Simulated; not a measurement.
# PbSbF7 at 2 levels of theory: results, times and hardware

The system is a periodic cell of composition PbSbF7. A run at the r²SCAN level (18 atoms, 5×3×3 k mesh) took 53 s, on 1 thread of an Intel Xeon 6975P-C (Granite Rapids). Every run below took under a minute.

Cell: 18 atoms, space group P-1, edges of 4.715, 7.383 and 7.648 Å, angles of 106.4°, 102.3° and 90.3°, 13.83 Å³ per atom. Single points with forces, stress, populations and field gradients, computed with an electronic-structure code. Settings: a 5×3×3 k mesh; no spin polarisation. Each run used 1 thread of an Intel Xeon 6975P-C (Granite Rapids).
- PBE (plane waves to 420 eV with PAW): 24 s; gap 4.18 eV, pressure 6.0 GPa, largest force 0.510 eV/Å
- r²SCAN (plane waves to 500 eV with PAW; also fields on a grid): 53 s; gap 4.77 eV, pressure 0.2 GPa, largest force 0.082 eV/Å

No cost ratio is given, since the runs differ in settings.

The r²SCAN run was launched with `dft run input.yaml --threads 1 --pin off --max-ram 2560MiB --backend cpu --events-out ev --progress --plain --runs-dir out`.

Times are wall-clock times, each measured once on a host shared with other jobs, which makes it rough. The program was a development build of December 2026, and later builds may differ in speed. Gaps are read on the k mesh, which can miss the band edges. The results hold for the settings shown, and need not be converged.
